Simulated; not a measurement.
C4H8B2Si: results and run times by method

C4H8B2Si (SMILES BC1=C([SiH3])C=CB1) has 15 atoms, and is taken here as neutral and with spin multiplicity 1. A run at the CCSD(T)/def2-SVP level (142 basis functions) took 74 s, on 2 threads of an Intel Xeon at 2.5 GHz (Skylake/Cascade Lake). Every run below took under five minutes.

Neighbour distances include: Si–C 1.91 Å, C–C 1.36 to 1.51 Å, B–C 1.53 to 1.59 Å, Si–H 1.50 to 1.51 Å. Single points, computed with an electronic-structure code. Hardware for each run: 2 threads of an Intel Xeon at 2.5 GHz (Skylake/Cascade Lake).

Method   Basis                       Energy (hartree)  Correlation energy (hartree)  Wall time  Notes
MP2      def2-TZVPP (340 functions)  −495.37416        −0.93721                      62 s       11 frozen orbitals
CCSD(T)  def2-SVP (142 functions)    −494.99469        −0.87939                      74 s       11 frozen orbitals

No ratio is drawn from the two times, since the runs differ in settings.

Another geometry was used too. Neighbour distances include: Si–C 1.89 Å, C–C 1.34 to 1.49 Å, B–C 1.53 to 1.59 Å, Si–H 1.46 to 1.47 Å. Single point, computed with an electronic-structure code. Settings: def2-SVP (142 functions); no search from other starts. r²SCAN-D4 took 9.4 s on 2 threads of an Intel Xeon at 2.5 GHz (Skylake/Cascade Lake). Result: energy −495.93230 hartree, HOMO–LUMO gap 1.92 eV.

The CCSD(T)/def2-SVP run was launched with:
    dft run input.yaml --threads 2 --pin off --max-ram 5220MiB --events-out events.jsonl --progress --plain --runs-dir runs

Times are wall-clock times, each measured once on a host shared with other jobs, which makes it rough. The program was a development build of December 2026, and later builds may differ in speed. Unless noted, its times include a search for a lower state from other starts. The results hold for the settings shown, and need not be converged.
